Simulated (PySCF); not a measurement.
The cost of calculations on CH2HgO

CH2HgO has 5 atoms, and is taken here with a charge of +2 and with spin multiplicity 1. A run at the CAM-B3LYP level (70 basis functions) needed 1.8 s in PySCF, on 2 threads of an Arm Neoverse V2, building on an earlier run.

Neighbour distances: Hg–O 2.17 Å, C–O 1.23 Å, C–H 1.11 to 1.12 Å. Single points with forces, run with PySCF 2.14.0. Settings: Hg def2-SVP with ECP60, O def2-SVP, C def2-SVP, H def2-SVP (70 functions); density fitting; started from an earlier run. Hardware for each run: 2 threads of an Arm Neoverse V2.

Method     Energy (hartree)  HOMO–LUMO gap (eV)  Wall time
M06-L      −267.13671        2.03                2.3 s
CAM-B3LYP  −266.94162        5.69                1.8 s

No ratio is drawn from the two times, because of a start from an earlier run.

The CAM-B3LYP run was launched with:
    OMP_NUM_THREADS=2 python run.py

Each time is the wall time of a single run on a host shared with other jobs, which makes it rough. The results hold for the settings shown, and need not be converged.
